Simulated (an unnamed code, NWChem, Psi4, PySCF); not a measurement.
# H2O: results and run times by method

H2O (SMILES O) has 3 atoms, and is taken here as neutral and with spin multiplicity 3, which need not be its ground state. A run at the CCSD(T)/aug-cc-pVTZ level (92 basis functions) needed 8.1 s in the unnamed code, on 1 thread of an Arm Neoverse V2.

Neighbour distances: O–H 0.96 Å. Single points, computed with the unnamed code. Settings: unrestricted.

| Method | Basis | Energy (hartree) | Correlation energy (hartree) | Wall time | Hardware | Notes |
| --- | --- | --- | --- | --- | --- | --- |
| BLYP | aug-cc-pVTZ (92 functions) | −76.18918 | – | 2.4 s | 1 thread, Arm Neoverse V2 |  |
| PBE | aug-cc-pVTZ (92 functions) | −76.12006 | – | 2.4 s | 1 thread, Arm Neoverse V2 |  |
| r²SCAN | aug-cc-pVTZ (92 functions) | −76.16651 | – | 4.2 s | 1 thread, Arm Neoverse V2 |  |
| HF | aug-cc-pVTZ (92 functions) | −75.84154 | – | 1.2 s | 1 thread, Arm Neoverse V2 |  |
| B3LYP | aug-cc-pVTZ (92 functions) | −76.20652 | – | 2.6 s | 1 thread, Arm Neoverse V2 |  |
| PBE0 | aug-cc-pVTZ (92 functions) | −76.12267 | – | 2.6 s | 1 thread, Arm Neoverse V2 |  |
| ωB97M-V | aug-cc-pVTZ (92 functions) | −76.16883 | – | 14 s | 1 thread, Arm Neoverse V2 |  |
| PBE-QIDH | aug-cc-pVTZ (92 functions) | −76.11030 | – | 3.3 s | 1 thread, Arm Neoverse V2 | 1 frozen orbital |
| MP2 | aug-cc-pVTZ (92 functions) | −76.05395 | −0.21241 | 1.2 s | 1 thread, Arm Neoverse V2 | 1 frozen orbital |
| RPA@PBE | aug-cc-pVTZ (92 functions) | −76.20699 | −0.37669 | 3.6 s | 1 thread, Arm Neoverse V2 | 1 frozen orbital |
| CCSD(T) | aug-cc-pVTZ (92 functions) | −76.07602 | −0.23448 | 8.1 s | 1 thread, Arm Neoverse V2 | 1 frozen orbital |
| CCSDT | 3-21G (13 functions) | −75.42616 | −0.10758 | 1.3 s | 1 thread, Arm Neoverse N1 | 1 frozen orbital |
| CCSDT(Q) | 3-21G (13 functions) | −75.42632 | −0.10774 | 2.4 s | 1 thread, Arm Neoverse N1 | 1 frozen orbital |
| CCSDTQ | 3-21G (13 functions) | −75.42632 | −0.10774 | 24 s | 1 thread, Arm Neoverse N1 | 1 frozen orbital |
| full CI | 3-21G (13 functions) | −75.42631 | – | 1.1 s | 1 thread, Arm Neoverse N1 | 1 frozen orbital |

No ratio to PBE/aug-cc-pVTZ is drawn for the higher levels, because of different hardware or settings or searches for a lower state. MP2/aug-cc-pVTZ gives 91 % of the correlation energy of CCSD(T)/aug-cc-pVTZ.

The geometry is the same as above. Single points, computed with Psi4 1.11. Settings: aug-cc-pVTZ (92 functions); unrestricted.

| Method | Energy (hartree) | Correlation energy (hartree) | Dipole (D) | Hardware | Notes |
| --- | --- | --- | --- | --- | --- |
| SVWN5 | −75.63346 | – | 1.11 | 1 thread, Intel Xeon 6975P-C (Granite Rapids) | also forces |
| r²SCAN | −76.16651 | – | 1.32 | 1 thread, Intel Xeon 6975P-C (Granite Rapids) | also forces |
| HF | −75.84154 | – | 1.60 | 1 thread, Intel Xeon Platinum 8259CL (Cascade Lake) | also forces |
| M06-2X | −76.15937 | – | 1.44 | 1 thread, Intel Xeon 6975P-C (Granite Rapids) | also forces |
| DSD-PBEP86 | −76.08926 | – | – | 1 thread, Intel Xeon Platinum 8259CL (Cascade Lake) | 1 frozen orbital; density fitting for correlation |
| MP2 | −76.05395 | −0.21241 | – | 1 thread, Intel Xeon Platinum 8259CL (Cascade Lake) | 1 frozen orbital |
| MP3 | −76.06760 | −0.22606 | – | 1 thread, Intel Xeon 6975P-C (Granite Rapids) | 1 frozen orbital |
| CCSD(T) | −76.07602 | −0.23448 | – | 1 thread, Intel Xeon Platinum 8259CL (Cascade Lake) | 1 frozen orbital |

MP2 gives 91 % of the correlation energy of CCSD(T).

The geometry is the same as above. Single points, run with PySCF 2.14.0. Settings: aug-cc-pVTZ (92 functions); unrestricted. Each run used 1 thread of an Arm Neoverse V2.

| Method | Energy (hartree) | Correlation energy (hartree) | Dipole (D) | Notes |
| --- | --- | --- | --- | --- |
| PBE | −76.12006 | – | 1.14 |  |
| r²SCAN | −76.16650 | – | 1.32 |  |
| B3LYP | −76.20652 | – | 1.12 |  |
| B2PLYP | −76.15066 | – | – | 1 frozen orbital |
| CCSD(T) | −76.07602 | −0.23448 | – | 1 frozen orbital |

The geometry is the same as above. Single points, run with NWChem 7.3.0. Settings: aug-cc-pVTZ (92 functions); unrestricted.

| Method | Energy (hartree) | Correlation energy (hartree) | Dipole (D) | Hardware | Notes |
| --- | --- | --- | --- | --- | --- |
| BLYP | −76.18918 | – | 1.03 | 1 thread, Intel Xeon Platinum 8259CL (Cascade Lake) |  |
| r²SCAN | −76.16650 | – | 1.32 | 1 thread, Intel Xeon Platinum 8259CL (Cascade Lake) |  |
| HF | −75.84154 | – | 1.60 | 1 thread, Intel Xeon Platinum 8259CL (Cascade Lake) |  |
| B3LYP | −76.20652 | – | 1.12 | 1 thread, Intel Xeon Platinum 8259CL (Cascade Lake) |  |
| B2PLYP | −76.15066 | – | – | 1 thread, Intel Xeon Platinum 8488C (Sapphire Rapids) | 1 frozen orbital |
| MP2 | −76.05395 | −0.21241 | – | 1 thread, Intel Xeon Platinum 8259CL (Cascade Lake) | 1 frozen orbital |

The CCSD(T)/aug-cc-pVTZ (unnamed code) run was launched with `dft run molecule.yaml --threads 1 --pin off --max-ram 3480MiB --events-out events.jsonl --progress --plain --runs-dir runs`.

Times are wall-clock times, each measured once on a host shared with other jobs, which makes it rough. The unnamed code was a development build of December 2026, and later builds may differ in speed. Unless noted, its times include a search for a lower state from other starts. Results belong to these settings; their convergence is not shown here.
